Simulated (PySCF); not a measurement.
# Timings for CeHO2: BP86 and CAM-B3LYP

CeHO2 has 4 atoms, and is taken here with a charge of +1 and with spin multiplicity 1. A run at the CAM-B3LYP level (111 basis functions) finished in 5.6 s in PySCF, on 2 threads of an Arm Neoverse V2, building on an earlier run. Every run below took under ten seconds.

Neighbour distances: Ce–O 1.72 to 1.98 Å, O–H 0.97 Å. Single points with forces, computed with PySCF 2.14.0. Settings: Ce def2-SVP with ECP28, O def2-SVP, H def2-SVP (111 functions); density fitting; started from an earlier run. Hardware for each run: 2 threads of an Arm Neoverse V2.
- BP86: 5.4 s; energy −626.04333 hartree, HOMO–LUMO gap 2.30 eV
- CAM-B3LYP: 5.6 s; energy −625.76964 hartree, HOMO–LUMO gap 8.54 eV

No cost ratio is given, because of a start from an earlier run.

The CAM-B3LYP run was launched with `OMP_NUM_THREADS=2 python run.py`.

Times are wall-clock times, each measured once on a shared host, where other jobs can slow it. Results belong to these settings; their convergence is not shown here.
